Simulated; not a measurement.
# Al47CN48 at 3 levels of theory: results, times and hardware

The system is a supercell of composition Al47CN48 with a charge of +1 per cell. A run at the HSE06 level (96 atoms, 1×1×1 shifted k mesh) finished in 21 s, on one NVIDIA GB300 GPU and 8 threads of an Arm Neoverse V2. Every run below took under a minute.

Cell: 96 atoms, edges of 9.341, 10.787 and 9.967 Å, angles of 90°, 10.46 Å³ per atom. Single points with forces, populations and analysis of states, run with an electronic-structure code. Settings: a 1×1×1 shifted k mesh; no spin polarisation; symmetry off.

| Method | Basis | Gap (eV) | Largest force (eV/Å) | Wall time | Hardware |
| --- | --- | --- | --- | --- | --- |
| PBE | PAW, 420 eV | 4.57 | 0.170 | 3.5 s | 1 × NVIDIA H100 + 4 threads, AMD EPYC 7R13 (Zen 3) |
| r²SCAN | PAW, 500 eV | 5.13 | 0.376 | 6.9 s | 1 × NVIDIA H100 + 4 threads, AMD EPYC 7R13 (Zen 3) |
| HSE06 | PAW, 420 eV | 5.92 | 0.094 | 21 s | 1 × NVIDIA GB300 + 8 threads, Arm Neoverse V2 |

No ratio to PBE is drawn for r²SCAN or HSE06, since the runs differ in hardware or settings. From PBE to HSE06 the gap goes from 4.57 to 5.92 eV.

The HSE06 run was launched with `dft run in.yaml --threads 8 --pin off --max-ram 118750MiB --runs-dir r --events-out ev --progress --plain --backend cuda --devices 0,`.

Times are wall-clock times, each measured once on a host shared with other jobs, which makes it rough. Other jobs may have used the GPU too. The program was a development build of December 2026, and later builds may differ in speed. Gaps lie between the cell's highest filled and lowest empty level on the k mesh. Results belong to these settings; their convergence is not shown here.
